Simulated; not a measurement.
# What r²SCAN and CCSD(T) cost for C7H6OS

C7H6OS (SMILES O=CC1C=CC1C=C=S) has 15 atoms, and is taken here as neutral and with spin multiplicity 1. A run at the CCSD(T)/def2-SVP level (160 basis functions) needed 50 s, on 2 threads of an AMD EPYC 9R45 (Zen 5).

Neighbour distances: C–S 1.57 Å, C–O 1.21 Å, C–C 1.33 to 1.60 Å, C–H 1.10 to 1.14 Å. Single points, run with an electronic-structure code. Each one ran with 2 threads of an AMD EPYC 9R45 (Zen 5).
- PBE0 (def2-SVPD, 238 functions; also forces): 7.8 s; energy −742.75551 hartree, HOMO–LUMO gap 4.05 eV, dipole 3.37 D
- MP2 (def2-TZVPP, 374 functions; 13 frozen orbitals): 19 s; energy −742.47356 hartree, correlation energy −1.49843 hartree
- CCSD(T) (def2-SVP, 160 functions; 13 frozen orbitals): 50 s; energy −741.78347 hartree, correlation energy −1.33396 hartree

No ratio to PBE0/def2-SVPD is drawn for MP2/def2-TZVPP or CCSD(T)/def2-SVP, since the runs differ in settings.

Another geometry was used too. Neighbour distances: C–S 1.56 Å, C–O 1.20 Å, C–C 1.30 to 1.58 Å, C–H 1.07 to 1.11 Å. Single point, computed with an electronic-structure code. Settings: def2-SVP (160 functions); no search from other starts. r²SCAN-D4 took 2.1 s on 2 threads of an AMD EPYC 9R45 (Zen 5). Result: energy −743.04822 hartree, HOMO–LUMO gap 2.50 eV.

The CCSD(T)/def2-SVP run was launched with `dft run input.yaml --threads 2 --pin off --max-ram 5220MiB --events-out events.jsonl --progress --plain --runs-dir runs`.

Times are wall-clock times, each measured once on a host shared with other jobs, which makes it rough. The program was a development build of December 2026, and later builds may differ in speed. Unless noted, its times include a search for a lower state from other starts. Results belong to these settings; their convergence is not shown here.
